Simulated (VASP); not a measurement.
# Li3BiO3: results and run times by method

The system is a periodic cell of composition Li3BiO3. A run at the r²SCAN level (28 atoms, 3×3×3 k mesh) finished in 4.0 min in VASP, on one NVIDIA H100 GPU and 1 MPI rank on an AMD EPYC 7R13 (Zen 3).

Cell: 28 atoms, space group P2_13, edges of 7.165 Å, angles of 90°, 13.14 Å³ per atom. Single points with forces, stress and field gradients, computed with VASP 6.6.1. Settings: no spin polarisation. Each one ran with one NVIDIA H100 GPU and 1 MPI rank on an AMD EPYC 7R13 (Zen 3).

| Method | Basis | k mesh | Gap (eV) | Pressure (GPa) | Largest force (eV/Å) | Wall time |
| --- | --- | --- | --- | --- | --- | --- |
| PBE | PAW (Bi_d, Li_sv, O), 650 eV | 3×3×3 shifted | 3.03 | −1.1 | 0.195 | 56 s |
| r²SCAN | PAW (Bi_d, Li_sv, O), 720 eV | 3×3×3 | 3.43 | −3.5 | 0.463 | 4.0 min |

No cost ratio is given, since the runs differ in settings. The time of r²SCAN includes a first step with PBE, which took 45 s. A busy host probably lengthened the run of PBE.

Each step of the r²SCAN run was launched with `mpirun -np 1 vasp_std > vasp.out`.

Each time is the wall time of a single run on a shared host, where other jobs can slow it. Other jobs may have used the GPU too. Gaps are read on the k mesh, which can miss the band edges. The results hold for the settings shown, and need not be converged.
